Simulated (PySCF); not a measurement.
How long does PBE0 take for C7H2ClF3O2?

C7H2ClF3O2 (SMILES O=C1C=C(C(F)(F)F)C(=O)C=C1Cl) has 15 atoms, and is taken here as neutral and with spin multiplicity 1. An NMR calculation at the PBE0/pcSseg-1 level (238 basis functions) needed 42 s in PySCF, on 1 thread of an Arm Neoverse V2.

Neighbour distances include: C–Cl 1.71 Å, C–F 1.34 Å, C–O 1.21 Å, C–C 1.33 to 1.51 Å. NMR calculation, computed with PySCF 2.14.0 (with in-house routines). Settings: pcSseg-1 (238 functions); density fitting. PBE0 took 42 s on 1 thread of an Arm Neoverse V2. Result: mean C shielding 33.2 ppm, mean H shielding 24.51 ppm, HOMO–LUMO gap 4.29 eV.

Another geometry was used too. Neighbour distances include: C–Cl 1.70 Å, C–F 1.33 to 1.34 Å, C–O 1.20 Å, C–C 1.34 to 1.52 Å. Single point, run with PySCF 2.14.0 (with in-house routines). Settings: cc-pVDZ (196 functions); density fitting; continuum solvent, methanol. B3LYP took 18 s on 1 thread of an Arm Neoverse V2. Result: energy −1178.15405 hartree, HOMO–LUMO gap 3.97 eV, dipole 1.37 D.

Times are wall-clock times, each measured once on a shared host, where other jobs can slow it. The results hold for the settings shown, and need not be converged.
